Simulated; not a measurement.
# CH6BNSi at 2 levels of theory: results, times and hardware

CH6BNSi has 10 atoms, and is taken here with a charge of +1 and with spin multiplicity 2. A run at the RPA@HF/pcseg-2 level (208 basis functions) needed 2.0 min, on 2 threads of an AMD EPYC 7B13 (Zen 3). Every run below took under five minutes.

Neighbour distances include: Si–N 1.71 Å, Si–C 1.84 Å, C–N 1.48 Å, B–N 1.39 Å. Single point with forces, computed with an electronic-structure code. Settings: 6-31++G** (112 functions); unrestricted; no search from other starts; density fitting. r²SCAN0-D3(BJ)-ATM took 14 s on 2 threads of an AMD EPYC 7B13 (Zen 3). Result: energy −410.30315 hartree.

Another geometry was used too. Neighbour distances include: Si–N 1.69 Å, Si–C 1.80 Å, C–N 1.52 Å, B–N 1.36 Å. The geometry need not be a minimum. Single point, run with an electronic-structure code. Settings: pcseg-2 (208 functions); unrestricted. RPA@HF (8 frozen orbitals) took 2.0 min on 2 threads of an AMD EPYC 7B13 (Zen 3). Result: energy −409.80746 hartree, correlation energy −0.68189 hartree.

The RPA@HF/pcseg-2 run was launched with `dft run in.yaml --threads 2 --pin off --events-out ev --progress --plain --max-ram 4352MiB`.

Times are wall-clock times, each measured once on a shared host, where other jobs can slow it. The program was a development build of December 2026, and later builds may differ in speed. Unless noted, its times include a search for a lower state from other starts. Results belong to these settings; their convergence is not shown here.
